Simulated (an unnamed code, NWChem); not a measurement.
Timings for WO4: PBE, CCSD(T) and more

WO4 has 5 atoms, and is taken here with a charge of −2 and with spin multiplicity 1. A run at the CCSD(T)/def2-TZVPD level (203 basis functions) finished in 2.5 min in the unnamed code, on 4 threads of an Arm Neoverse V1, building on an earlier run.

Neighbour distances: W–O 1.82 Å. Single points, computed with the unnamed code. Settings: def2-TZVPD (203 functions); no search from other starts; core potential; started from an earlier run. Hardware for each run: 4 threads of an Arm Neoverse V1.

Method      Energy (hartree)  Correlation energy (hartree)  HOMO–LUMO gap (eV)  Wall time  Notes
PBE-D4      −368.09154        –                             3.19                1.9 s
revPBE-D4   −368.33549        –                             3.03                2.1 s
r²SCAN-D4   −368.22963        –                             3.85                4.0 s      also forces
PBE0-D4     −367.98453        –                             4.98                2.3 s
r²SCANh-D4  −368.17072        –                             4.48                3.7 s
ωB97X-V     −368.16599        –                             8.23                7.0 s
B2PLYP      −368.02130        –                             –                   4.5 s      4 frozen orbitals
RPA@PBE     −367.98210        −2.03652                      –                   4.8 s      4 frozen orbitals
CCSD(T)     −367.50031        −1.45400                      –                   2.5 min    4 frozen orbitals

No ratio to PBE-D4 is drawn for the higher levels, because of different settings or a start from an earlier run. The highest filled level lies above zero in at least one run, where the extra charge is then held only by the finite basis.

Another geometry was used too. Neighbour distances: W–O 1.80 Å. Single points with forces, computed with NWChem 7.3.0. Settings: core potential. Hardware for each run: 1 thread of an Intel Xeon Platinum 8488C (Sapphire Rapids).

Method  Basis                      Energy (hartree)  Correlation energy (hartree)  HOMO–LUMO gap (eV)  Notes
M06-2X  def2-SVPD (127 functions)  −367.69166        –                             7.47
MP2     def2-SVP (88 functions)    −366.77097        −1.15484                      –                   4 frozen orbitals

The highest filled level lies above zero in at least one run, where the extra charge is then held only by the finite basis.

The CCSD(T)/def2-TZVPD run was launched with:
    dft run in.yaml --threads 4 --pin off --events-out ev --progress --plain --max-ram 3916MiB

Times are wall-clock times, each measured once on a shared host, where other jobs can slow it. The times of the unnamed code are those of a development build of December 2026. Results belong to these settings; their convergence is not shown here.
